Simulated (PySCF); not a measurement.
C3H3CeO6 at 2 levels of theory: results, times and hardware

C3H3CeO6 has 13 atoms, and is taken here with a charge of −1 and with spin multiplicity 1. A run at the CAM-B3LYP level (172 basis functions) took 39 s in PySCF, on 4 threads of an Intel Xeon at 2.5 GHz (Skylake/Cascade Lake), building on an earlier run. Every run below took under a minute.

Neighbour distances: Ce–O 2.66 Å, Ce–C 2.98 Å, C–O 1.25 Å, C–H 1.13 Å. Single points with forces, computed with PySCF 2.14.0. Settings: Ce lcecp-0-SVP with ECP48, O def2-SVP, C def2-SVP, H def2-SVP (172 functions); density fitting; 2 f electrons in the core, outside the multiplicity; started from an earlier run. Each run used 4 threads of an Intel Xeon at 2.5 GHz (Skylake/Cascade Lake).

Method     Energy (hartree)  HOMO–LUMO gap (eV)  Wall time
revPBE     −593.90909        4.91                28 s
CAM-B3LYP  −593.80519        9.07                39 s

No cost ratio is given, because of a start from an earlier run.

The CAM-B3LYP run was launched with:
    OMP_NUM_THREADS=4 python run.py

Times are wall-clock times, each measured once on a shared host, where other jobs can slow it. Results belong to these settings; their convergence is not shown here.
